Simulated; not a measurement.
# Timings for BSiNH2ClF: HF and r²SCAN

BSiNH2ClF (SMILES BN=[Si](F)Cl) has 7 atoms, and is taken here as neutral and with spin multiplicity 1. A run at the r²SCAN-D4/def2-SVP level (88 basis functions) needed 2.2 s, on 1 thread of an Arm Neoverse V2. Every run below took under ten seconds.

Neighbour distances include: Si–Cl 1.97 Å, Si–F 1.60 Å, Si–N 1.60 Å, B–N 1.38 Å. Single points, computed with an electronic-structure code. Hardware for each run: 1 thread of an Arm Neoverse V2.

| Method | Basis | Energy (hartree) | Wall time | Notes |
| --- | --- | --- | --- | --- |
| r²SCAN-D4 | def2-SVP (88 functions) | −929.91372 | 2.2 s | no search from other starts |
| HF | STO-3G (35 functions) | −917.52378 | 0.16 s |  |

No ratio is drawn from the two times, since the runs differ in settings.

The r²SCAN-D4/def2-SVP run was launched with `dft run input.yaml --threads 1 --pin off --max-ram 2610MiB --events-out events.jsonl --progress --plain --runs-dir runs`.

Each time is the wall time of a single run on a host shared with other jobs, which makes it rough. The times of the program are those of a development build of December 2026. Unless noted, its times include a search for a lower state from other starts. Results belong to these settings; their convergence is not shown here.
